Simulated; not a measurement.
# How long does CCSD(T) take for C5H6NOP?

C5H6NOP (SMILES Nc1cpccc1O) has 14 atoms, and is taken here as neutral and with spin multiplicity 1. A run at the CCSD(T)/def2-SVP level (146 basis functions) took 65 s, on 2 threads of an Arm Neoverse V2. Every run below took under five minutes.

Neighbour distances include: C–P 1.76 Å, C–O 1.34 Å, C–N 1.45 Å, C–C 1.39 to 1.43 Å. Single points, computed with an electronic-structure code. Each run used 2 threads of an Arm Neoverse V2.
- MP2 (def2-TZVPP, 343 functions; 12 frozen orbitals): 23 s; energy −664.38156 hartree, correlation energy −1.39004 hartree
- CCSD(T) (def2-SVP, 146 functions; 12 frozen orbitals): 65 s; energy −663.72741 hartree, correlation energy −1.21906 hartree

No cost ratio is given, since the runs differ in settings.

Another geometry was used too. Neighbour distances include: C–P 1.73 Å, C–O 1.37 Å, C–N 1.40 Å, C–C 1.38 to 1.41 Å. Single point, run with an electronic-structure code. Settings: def2-SVP (146 functions); no search from other starts. r²SCAN-D4 took 4.5 s on 2 threads of an Arm Neoverse V2. Result: energy −664.91800 hartree, HOMO–LUMO gap 3.70 eV.

The CCSD(T)/def2-SVP run was launched with `dft run input.yaml --threads 2 --pin off --max-ram 5220MiB --events-out events.jsonl --progress --plain --runs-dir runs`.

Times are wall-clock times, each measured once on a host shared with other jobs, which makes it rough. The times of the program are those of a development build of December 2026. Unless noted, its times include a search for a lower state from other starts. The results hold for the settings shown, and need not be converged.
